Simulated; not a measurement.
How long does CCSD(T) take for C3H7BGeN2?

C3H7BGeN2 (SMILES Bc1[nH]nc[c]1[GeH3]) has 14 atoms, and is taken here as neutral and with spin multiplicity 1. A run at the CCSD(T)/def2-SVP level (151 basis functions) needed 80 s, on 2 threads of an Arm Neoverse V1. Every run below took under five minutes.

Neighbour distances include: Ge–C 1.94 Å, N–N 1.31 Å, C–N 1.34 to 1.37 Å, C–C 1.41 Å. Single points, run with an electronic-structure code. Each run used 2 threads of an Arm Neoverse V1.

Method   Basis                       Energy (hartree)  Correlation energy (hartree)  Wall time  Notes
MP2      def2-TZVPP (332 functions)  −2327.91907       −1.24367                      22 s       15 frozen orbitals
CCSD(T)  def2-SVP (151 functions)    −2327.25126       −1.11945                      80 s       15 frozen orbitals

No cost ratio is given, since the runs differ in settings.

Another geometry was used too. Neighbour distances include: Ge–C 1.93 Å, N–N 1.32 Å, C–N 1.32 to 1.36 Å, C–C 1.40 Å. Single point, computed with an electronic-structure code. Settings: def2-SVP (151 functions); no search from other starts. r²SCAN-D4 took 4.2 s on 2 threads of an Arm Neoverse V1. Result: energy −2329.24833 hartree, HOMO–LUMO gap 4.01 eV.

The CCSD(T)/def2-SVP run was launched with:
    dft run input.yaml --threads 2 --pin off --max-ram 5220MiB --events-out events.jsonl --progress --plain --runs-dir runs

Each time is the wall time of a single run on a shared host, where other jobs can slow it. The times of the program are those of a development build of December 2026. Unless noted, its times include a search for a lower state from other starts. The results hold for the settings shown, and need not be converged.
